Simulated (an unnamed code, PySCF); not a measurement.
# C4HF5: results and run times by method

C4HF5 (SMILES FC1=C(F)C(F)(F)C1F) has 10 atoms, and is taken here as neutral and with spin multiplicity 1. A run at the CCSD(T)/def2-SVP level (131 basis functions) needed 8.5 s in the unnamed code, on 4 threads of an Intel Xeon 6975P-C (Granite Rapids).

Neighbour distances: C–F 1.30 to 1.36 Å, C–C 1.33 to 1.56 Å, C–H 1.09 Å. Single points, run with the unnamed code. Each run used 4 threads of an Intel Xeon 6975P-C (Granite Rapids).

| Method | Basis | Energy (hartree) | Correlation energy (hartree) | HOMO–LUMO gap (eV) | Dipole (D) | Wall time | Notes |
| --- | --- | --- | --- | --- | --- | --- | --- |
| LDA | def2-TZVPP (293 functions) | −647.92878 | – | 5.59 | – | 1.1 s |  |
| revPBE-D4 | def2-TZVPP (293 functions) | −652.26577 | – | 5.71 | – | 1.8 s |  |
| B97M-V | def2-TZVPP (293 functions) | −652.27355 | – | 6.34 | – | 5.5 s |  |
| r²SCAN-D4 | def2-TZVPP (293 functions) | −652.16114 | – | 6.16 | 1.58 | 3.2 s | also forces |
| HSE06-D4 | def2-TZVPP (293 functions) | −651.77881 | – | 7.28 | – | 2.9 s |  |
| PBE0-D4 | def2-TZVPP (293 functions) | −651.80659 | – | 8.07 | – | 2.6 s |  |
| r²SCANh-D4 | def2-TZVPP (293 functions) | −652.12481 | – | 7.05 | – | 3.6 s |  |
| PBE-QIDH | def2-TZVPP (293 functions) | −651.70770 | – | – | – | 5.5 s | 9 frozen orbitals |
| MP2 | def2-TZVPP (293 functions) | −651.28641 | −1.84325 | – | – | 4.1 s | 9 frozen orbitals |
| RPA@PBE | def2-TZVPP (293 functions) | −652.10415 | −2.77386 | – | – | 5.5 s | 9 frozen orbitals |
| CCSD(T) | def2-SVP (131 functions) | −650.12008 | −1.48256 | – | – | 8.5 s | 9 frozen orbitals |

At the same numerical settings on the same kind of machine, PBE-QIDH/def2-TZVPP took about 4.8 times as long as LDA/def2-TZVPP, MP2/def2-TZVPP about 3.5 times and RPA@PBE/def2-TZVPP about 4.8 times. No ratio to LDA/def2-TZVPP is drawn for r²SCAN-D4/def2-TZVPP or CCSD(T)/def2-SVP, since the runs differ in settings.

Another geometry was used too. Neighbour distances: C–F 1.30 to 1.36 Å, C–C 1.34 to 1.56 Å, C–H 1.10 Å. NMR calculations, run with PySCF 2.14.0 (with in-house routines). Settings: pcSseg-1 (158 functions); density fitting. Each run used 1 thread of an Arm Neoverse V1.

| Method | Mean C shielding (ppm) | Mean H shielding (ppm) | HOMO–LUMO gap (eV) |
| --- | --- | --- | --- |
| KT3 | 63.7 | 26.06 | 5.72 |
| CAM-B3LYP | 55.7 | 26.12 | 10.47 |

At the same numerical settings on the same kind of machine, CAM-B3LYP took about as long as KT3.

The CCSD(T)/def2-SVP run was launched with `dft run in.yaml --threads 4 --pin off --events-out ev --progress --plain --max-ram 11315MiB`.

Times are wall-clock times, each measured once on a shared host, where other jobs can slow it. The times of the unnamed code are those of a development build of December 2026. Unless noted, its times include a search for a lower state from other starts. The results hold for the settings shown, and need not be converged.
